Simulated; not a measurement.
The cost of calculations on Li3InBr6

The system is a crystal of composition Li3InBr6. A run at the r²SCAN level (20 atoms, 5×5×3 k mesh) took 3.0 min, on 1 thread of an Arm Neoverse V2. Every run below took under five minutes.

Cell: 20 atoms, space group C2/c, edges of 6.744, 6.744 and 13.022 Å, angles of 95.2°, 95.2° and 119.9°, 25.25 Å³ per atom. Single points with forces, stress, populations, fields on a grid and field gradients, computed with an electronic-structure code. Settings: a 5×5×3 k mesh; no spin polarisation. Each run used 1 thread of an Arm Neoverse V2.

Method  Basis        Gap (eV)  Pressure (GPa)  Largest force (eV/Å)  Wall time
LDA     PAW, 420 eV  2.52      −2.1            0.155                 90 s
PBE     PAW, 420 eV  2.75      1.2             0.133                 94 s
r²SCAN  PAW, 500 eV  3.28      0.2             0.029                 3.0 min

No ratio to PBE is drawn for r²SCAN, since the runs differ in settings.

The r²SCAN run was launched with:
    dft run input.yaml --threads 1 --pin off --max-ram 2560MiB --backend cpu --events-out ev --progress --plain --runs-dir out

Each time is the wall time of a single run on a shared host, where other jobs can slow it. The times of the program are those of a development build of December 2026. Gaps are read on the k mesh, which can miss the band edges. Results belong to these settings; their convergence is not shown here.
